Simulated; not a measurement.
# C4H3NO2S: results and run times by method

C4H3NO2S (SMILES O=Cc1cc(=S)o[nH]1) has 11 atoms, and is taken here as neutral and with spin multiplicity 1. A run at the CCSD(T)/def2-SVP level (131 basis functions) finished in 2.1 min, on 2 threads of an AMD EPYC (Zen 3). Every run below took under five minutes.

Neighbour distances include: C–S 1.63 Å, N–O 1.37 Å, C–O 1.20 to 1.38 Å, C–N 1.36 Å. Single points, run with an electronic-structure code. Hardware for each run: 2 threads of an AMD EPYC (Zen 3).

| Method | Basis | Energy (hartree) | Correlation energy (hartree) | Wall time | Notes |
| --- | --- | --- | --- | --- | --- |
| MP2 | def2-TZVPP (301 functions) | −756.42460 | −1.44772 | 53 s | 12 frozen orbitals |
| CCSD(T) | def2-SVP (131 functions) | −755.66202 | −1.24492 | 2.1 min | 12 frozen orbitals |

No ratio is drawn from the two times, since the runs differ in settings.

Another geometry was used too. Neighbour distances include: C–S 1.63 Å, N–O 1.38 Å, C–O 1.20 to 1.37 Å, C–N 1.36 Å. Single point, run with an electronic-structure code. Settings: def2-SVP (131 functions); no search from other starts. r²SCAN-D4 took 10 s on 2 threads of an AMD EPYC (Zen 3). Result: energy −756.93508 hartree, HOMO–LUMO gap 1.60 eV.

The CCSD(T)/def2-SVP run was launched with `dft run input.yaml --threads 2 --pin off --max-ram 5220MiB --events-out events.jsonl --progress --plain --runs-dir runs`.

Each time is the wall time of a single run on a shared host, where other jobs can slow it. The program was a development build of December 2026, and later builds may differ in speed. Unless noted, its times include a search for a lower state from other starts. Results belong to these settings; their convergence is not shown here.
